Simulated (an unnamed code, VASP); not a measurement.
# How long does r²SCAN take for Rb3NbTe4?

The system is a crystal of composition Rb3NbTe4. A relaxation of cell and atoms at the r²SCAN+rVV10 level (8 atoms, 4×4×6 k mesh) finished in 2.8 min in the unnamed code, on 4 threads of an Arm Neoverse V1.

Starting cell: 8 atoms, space group Cmmm, edges of 8.712, 8.712 and 3.920 Å, angles of 90°, 90° and 100°, 36.63 Å³ per atom. Relaxation of cell and atoms, computed with the unnamed code. Further output: fields on a grid. Settings: plane waves to 500 eV with PAW; a 4×4×6 k mesh; no spin polarisation. r²SCAN+rVV10 took 2.8 min on 4 threads of an Arm Neoverse V1. Result: relaxed volume 37.73 Å³/atom, gap 0.50 eV.

The cell is the same as at the start above. Single point with forces and stress, run with VASP 6.6.1. Settings: plane waves to 500 eV with PAW (Nb_sv, Rb_sv, Te); a 4×4×4 k mesh; no spin polarisation; PBEsol with 1 MPI rank on an Intel Xeon. Result: gap 0.59 eV, pressure 0.1 GPa, largest force 0.005 eV/Å.

The r²SCAN+rVV10 run was launched with `dft run input.yaml --threads 4 --pin off --max-ram 4608MiB --backend cpu --events-out ev --progress --plain --runs-dir out`.

Each time is the wall time of a single run on a shared host, where other jobs can slow it. The unnamed code was a development build of December 2026, and later builds may differ in speed. Gaps are read on the k mesh, which can miss the band edges. Results belong to these settings; their convergence is not shown here.
